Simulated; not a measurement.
Sr6S5: results and run times by method

Sr6S5 has 11 atoms, and is taken here as neutral and with spin multiplicity 3, which need not be its ground state. A run at the MP2/def2-SVP level (228 basis functions) took 55 s, on 4 threads of an Intel Xeon at 2.5 GHz, building on an earlier run.

Neighbour distances: Sr–Sr 3.59 to 4.16 Å, Sr–S 2.79 to 3.08 Å. Single points, run with an electronic-structure code. Settings: unrestricted; no search from other starts; core potential; started from an earlier run. Each run used 4 threads of an Intel Xeon at 2.5 GHz.

Method     Basis                      Energy (hartree)  Correlation energy (hartree)  Wall time  Notes
PBE-D4     def2-TZVP (383 functions)  −2175.18164       –                             51 s
revPBE-D4  def2-TZVP (383 functions)  −2175.82419       –                             53 s
r²SCAN-D4  def2-TZVP (383 functions)  −2175.99373       –                             2.4 min
PBE0-D4    def2-TZVP (383 functions)  −2175.31070       –                             2.0 min
MP2        def2-SVP (228 functions)   −2171.05055       −1.14855                      55 s       25 frozen orbitals

No ratio to PBE-D4/def2-TZVP is drawn for r²SCAN-D4/def2-TZVP, PBE0-D4/def2-TZVP or MP2/def2-SVP, because of different settings or a start from an earlier run.

The MP2/def2-SVP run was launched with:
    dft run in.yaml --threads 4 --pin off --events-out ev --progress --plain --max-ram 6963MiB

Times are wall-clock times, each measured once on a shared host, where other jobs can slow it. The times of the program are those of a development build of December 2026. Results belong to these settings; their convergence is not shown here.
